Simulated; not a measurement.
# The cost of calculations on C3H11AlSe

C3H11AlSe (SMILES [CH3][Al-]([CH3])([CH3])[SeH2+]) has 16 atoms, and is taken here as neutral and with spin multiplicity 3, which need not be its ground state. A run at the PBE0/def2-SVPD level (213 basis functions) finished in 70 s, on 2 threads of an Arm Neoverse V2. Every run below took under five minutes.

Neighbour distances: Al–Se 2.74 Å, Al–C 1.98 Å, Se–H 1.47 Å, C–H 1.10 to 1.11 Å. Single point, run with an electronic-structure code. Settings: def2-SVPD (213 functions); unrestricted. PBE0 took 70 s on 2 threads of an Arm Neoverse V2. Result: energy −2763.74451 hartree.

Another geometry was used too. Neighbour distances: Al–Se 2.87 Å, Al–C 2.00 Å, Se–H 1.44 Å, C–H 1.09 to 1.10 Å. Single point, run with an electronic-structure code. Settings: def2-SVP (147 functions); unrestricted; no search from other starts. r²SCAN-D4 took 11 s on 2 threads of an Arm Neoverse V2. Result: energy −2764.16753 hartree.

The PBE0/def2-SVPD run was launched with `dft run input.yaml --threads 2 --pin off --max-ram 6090MiB --events-out events.jsonl --progress --plain --runs-dir runs`.

Each time is the wall time of a single run on a host shared with other jobs, which makes it rough. The program was a development build of December 2026, and later builds may differ in speed. Unless noted, its times include a search for a lower state from other starts. The results hold for the settings shown, and need not be converged.
